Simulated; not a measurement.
# Timings for C2H8N2Sn: r²SCAN, CCSD(T) and more

C2H8N2Sn (SMILES CC[NH][Sn][NH2]) has 13 atoms, and is taken here as neutral and with spin multiplicity 1. A run at the CCSD(T)/def2-SVP level (122 basis functions) needed 40 s, on 2 threads of an Arm Neoverse V1. Every run below took under a minute.

Neighbour distances include: Sn–N 2.04 to 2.05 Å, C–N 1.44 Å, C–C 1.53 Å, N–H 1.01 to 1.02 Å. Single points, run with an electronic-structure code. Settings: core potential. Each run used 2 threads of an Arm Neoverse V1.

| Method | Basis | Energy (hartree) | Correlation energy (hartree) | HOMO–LUMO gap (eV) | Dipole (D) | Wall time | Notes |
| --- | --- | --- | --- | --- | --- | --- | --- |
| PBE0 | def2-SVPD (176 functions) | −404.50749 | – | 5.11 | 0.37 | 9.3 s | also forces |
| MP2 | def2-TZVPP (286 functions) | −403.84078 | −1.10133 | – | – | 16 s | 8 frozen orbitals |
| CCSD(T) | def2-SVP (122 functions) | −403.32015 | −0.81282 | – | – | 40 s | 8 frozen orbitals |

No ratio to PBE0/def2-SVPD is drawn for MP2/def2-TZVPP or CCSD(T)/def2-SVP, since the runs differ in settings.

Another geometry was used too. Neighbour distances include: Sn–N 2.04 to 2.05 Å, C–N 1.45 Å, C–C 1.53 Å, N–H 1.01 Å. Single point, run with an electronic-structure code. Settings: def2-SVP (122 functions); no search from other starts; core potential. r²SCAN-D4 took 3.6 s on 2 threads of an Arm Neoverse V1. Result: energy −404.67133 hartree, HOMO–LUMO gap 3.40 eV.

The CCSD(T)/def2-SVP run was launched with `dft run input.yaml --threads 2 --pin off --max-ram 5220MiB --events-out events.jsonl --progress --plain --runs-dir runs`.

Each time is the wall time of a single run on a shared host, where other jobs can slow it. The times of the program are those of a development build of December 2026. Unless noted, its times include a search for a lower state from other starts. Results belong to these settings; their convergence is not shown here.
